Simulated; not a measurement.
# ZnBNHSe at 3 levels of theory: results, times and hardware

ZnBNHSe has 5 atoms, and is taken here with a charge of +1 and with spin multiplicity 1. A run at the CCSD(T)/def2-TZVP level (164 basis functions) took 97 s, on 2 threads of an Intel Xeon at 2.7 GHz. Every run below took under five minutes.

Neighbour distances: Zn–Se 2.32 Å, B–Se 1.92 Å, B–N 1.24 Å, N–H 1.00 Å. Single points, run with an electronic-structure code. Each one ran with 2 threads of an Intel Xeon at 2.7 GHz.

| Method | Basis | Energy (hartree) | Correlation energy (hartree) | HOMO–LUMO gap (eV) | Wall time | Notes |
| --- | --- | --- | --- | --- | --- | --- |
| PBE0 | def2-TZVPD (191 functions) | −4260.29282 | – | 2.19 | 8.1 s | also forces |
| CCSD(T) | def2-TZVP (164 functions) | −4258.32388 | −1.16142 | – | 97 s | 16 frozen orbitals |

No cost ratio is given, since the runs differ in settings.

Another geometry was used too. Neighbour distances: Zn–Se 2.25 Å, B–Se 1.88 Å, B–N 1.24 Å, N–H 0.99 Å. Single point, computed with an electronic-structure code. Settings: def2-SVP (96 functions); no search from other starts. r²SCAN-D4 took 1.4 s on 2 threads of an Intel Xeon at 2.7 GHz. Result: energy −4260.21680 hartree.

The CCSD(T)/def2-TZVP run was launched with `dft run input.yaml --threads 2 --pin off --max-ram 4350MiB --events-out events.jsonl --progress --plain --runs-dir runs`.

Times are wall-clock times, each measured once on a shared host, where other jobs can slow it. The program was a development build of December 2026, and later builds may differ in speed. Unless noted, its times include a search for a lower state from other starts. The results hold for the settings shown, and need not be converged.
